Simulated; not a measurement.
# What PBE and HSE06 cost for ZnSn31O63

The system is a supercell of composition ZnSn31O63. A run at the HSE06 level (95 atoms, 1×1×1 k mesh) finished in 19 s, on one NVIDIA H100 GPU and 4 threads of an AMD EPYC 7R13 (Zen 3), building on an earlier run. Every run below took under a minute.

Cell: 95 atoms, edges of 11.626, 11.626 and 13.654 Å, angles of 54°, 54° and 71.9°, 12.71 Å³ per atom. Single points with forces, computed with an electronic-structure code. Settings: a 1×1×1 k mesh; no spin polarisation. Each run used one NVIDIA H100 GPU and 4 threads of an AMD EPYC 7R13 (Zen 3).

| Method | Basis | Gap (eV) | Largest force (eV/Å) | Wall time | Notes |
| --- | --- | --- | --- | --- | --- |
| PBE | PAW (an earlier set), 420 eV | 0.44 | 0.019 | 2.5 s | started from an earlier run |
| r²SCAN | PAW (an earlier set), 500 eV | 0.96 | 0.227 | 2.5 s |  |
| HSE06 | PAW (an earlier set), 420 eV | 2.03 | 0.474 | 19 s | started from an earlier run; also populations and analysis of states |

No ratio to PBE is drawn for r²SCAN or HSE06, since the runs differ in settings. The gap is 1.59 eV wider with HSE06 than with PBE.

Times are wall-clock times, each measured once on a shared host, where other jobs can slow it. Other jobs may have used the GPU too. The times of the program are those of a development build of December 2026. Gaps lie between the cell's highest filled and lowest empty level on the k mesh. The results hold for the settings shown, and need not be converged.
